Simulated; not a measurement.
# CH3Li2NaO at 3 levels of theory: results, times and hardware

CH3Li2NaO has 8 atoms, and is taken here as neutral and with spin multiplicity 1. A run at the CCSD(T)/pcseg-1 level (71 basis functions) finished in 6.9 s, on 1 thread of an Intel Xeon at 2.7 GHz.

Neighbour distances include: Na–Li 2.76 to 2.77 Å, C–O 1.38 Å, Li–O 1.81 Å, Li–Li 2.35 Å. Single points, run with an electronic-structure code. Settings: pcseg-1 (71 functions). Each run used 1 thread of an Intel Xeon at 2.7 GHz.

| Method | Energy (hartree) | Correlation energy (hartree) | Wall time | Notes |
| --- | --- | --- | --- | --- |
| CAM-B3LYP-D4 | −292.41344 | – | 3.6 s |  |
| MP2 | −291.58257 | −0.36905 | 1.6 s | 3 frozen orbitals |
| CCSD(T) | −291.61970 | −0.40618 | 6.9 s | 3 frozen orbitals |

No ratio to CAM-B3LYP-D4 is drawn for MP2 or CCSD(T), since the runs differ in settings. MP2 gives 91 % of the correlation energy of CCSD(T).

The CCSD(T) run was launched with `dft run molecule.yaml --threads 1 --pin off --max-ram 2610MiB --events-out events.jsonl --progress --plain --runs-dir runs`.

Each time is the wall time of a single run on a host shared with other jobs, which makes it rough. The times of the program are those of a development build of December 2026. Unless noted, its times include a search for a lower state from other starts. The results hold for the settings shown, and need not be converged.
